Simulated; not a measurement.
# Timings for NiH4O2I2: PBE, CCSD(T) and more

NiH4O2I2 has 9 atoms, and is taken here with a charge of +1 and with spin multiplicity 4, which need not be its ground state. A run at the CCSD(T)/def2-SVP level (131 basis functions) needed 3.6 min, on 4 threads of an Intel Xeon Platinum 8488C (Sapphire Rapids), building on an earlier run. Every run below took under five minutes.

Neighbour distances: Ni–I 2.54 Å, Ni–O 2.04 Å, O–H 0.98 Å. Single points, run with an electronic-structure code. Settings: unrestricted; no search from other starts; core potential. Each one ran with 4 threads of an Intel Xeon Platinum 8488C (Sapphire Rapids).
- PBE-D4 (def2-TZVP, 231 functions; started from an earlier run): 13 s; energy −2256.10341 hartree
- r²SCAN-D4 (def2-TZVP, 231 functions; started from an earlier run): 31 s; energy −2256.66367 hartree
- PBE0-D4 (def2-TZVP, 231 functions): 58 s; energy −2256.12548 hartree
- CCSD(T) (def2-SVP, 131 functions; 15 frozen orbitals; started from an earlier run): 3.6 min; energy −2252.75589 hartree, correlation energy −0.99889 hartree

No ratio to PBE-D4/def2-TZVP is drawn for r²SCAN-D4/def2-TZVP, PBE0-D4/def2-TZVP or CCSD(T)/def2-SVP, because of different settings or a start from an earlier run.

The CCSD(T)/def2-SVP run was launched with `dft run in.yaml --threads 4 --pin off --events-out ev --progress --plain --max-ram 8704MiB`.

Times are wall-clock times, each measured once on a host shared with other jobs, which makes it rough. The program was a development build of December 2026, and later builds may differ in speed. The results hold for the settings shown, and need not be converged.
